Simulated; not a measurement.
# What r²SCAN and CCSD(T) cost for C4H4ClFO2

C4H4ClFO2 (SMILES C=C(C(=O)O)C(F)Cl) has 12 atoms, and is taken here as neutral and with spin multiplicity 1. A run at the CCSD(T)/def2-SVP level (136 basis functions) needed 28 s, on 4 threads of an Arm Neoverse V1.

Neighbour distances include: C–Cl 1.81 Å, C–F 1.36 Å, C–O 1.21 to 1.34 Å, C–C 1.34 to 1.50 Å. Single points, run with an electronic-structure code. Hardware for each run: 4 threads of an Arm Neoverse V1.
- MP2 (def2-TZVPP, 315 functions; 12 frozen orbitals): 8.4 s; energy −864.17190 hartree, correlation energy −1.53353 hartree
- CCSD(T) (def2-SVP, 136 functions; 12 frozen orbitals): 28 s; energy −863.28468 hartree, correlation energy −1.28578 hartree

No cost ratio is given, since the runs differ in settings.

Another geometry was used too. Neighbour distances include: C–Cl 1.79 Å, C–F 1.36 Å, C–O 1.20 to 1.33 Å, C–C 1.33 to 1.50 Å. Single point, computed with an electronic-structure code. Settings: def2-SVP (136 functions); no search from other starts. r²SCAN-D4 took 1.8 s on 4 threads of an Arm Neoverse V1. Result: energy −864.63060 hartree.

The CCSD(T)/def2-SVP run was launched with `dft run input.yaml --threads 4 --pin off --max-ram 7830MiB --events-out events.jsonl --progress --plain --runs-dir runs`.

Each time is the wall time of a single run on a host shared with other jobs, which makes it rough. The times of the program are those of a development build of December 2026. Unless noted, its times include a search for a lower state from other starts. Results belong to these settings; their convergence is not shown here.
